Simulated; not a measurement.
Timings for Rb2MgTe2: PBE and r²SCAN

The system is a crystal of composition Rb2MgTe2. A run at the r²SCAN level (5 atoms, 8×8×8 k mesh) took 26 s, on 1 thread of an AMD EPYC 9R45 (Zen 5). Every run below took under a minute.

Starting cell: 5 atoms, space group Immm, edges of 6.796 Å, angles of 138.1°, 110.1° and 85°, 37.95 Å³ per atom. Relaxation of cell and atoms, run with an electronic-structure code. Settings: plane waves to 420 eV with PAW; a 4×4×4 k mesh; no spin polarisation. PBE took 22 s on 1 thread of an AMD EPYC 9R45 (Zen 5). Result: relaxed volume 40.25 Å³/atom, gap 0.96 eV.

Another cell: 5 atoms, space group Immm, edges of 7.255 Å, angles of 145.5°, 106.5° and 83.8°, 40.34 Å³ per atom. Single point with forces and stress, run with an electronic-structure code. Settings: plane waves to 500 eV with PAW; an 8×8×8 k mesh; no spin polarisation. r²SCAN took 26 s on 1 thread of an AMD EPYC 9R45 (Zen 5). Result: gap 1.44 eV, pressure −0.4 GPa, largest force 0.038 eV/Å.

The r²SCAN run was launched with:
    dft run input.yaml --threads 1 --pin off --max-ram 2560MiB --backend cpu --events-out ev --progress --plain --runs-dir out

Each time is the wall time of a single run on a host shared with other jobs, which makes it rough. The program was a development build of December 2026, and later builds may differ in speed. Gaps are read on the k mesh, which can miss the band edges. The results hold for the settings shown, and need not be converged.
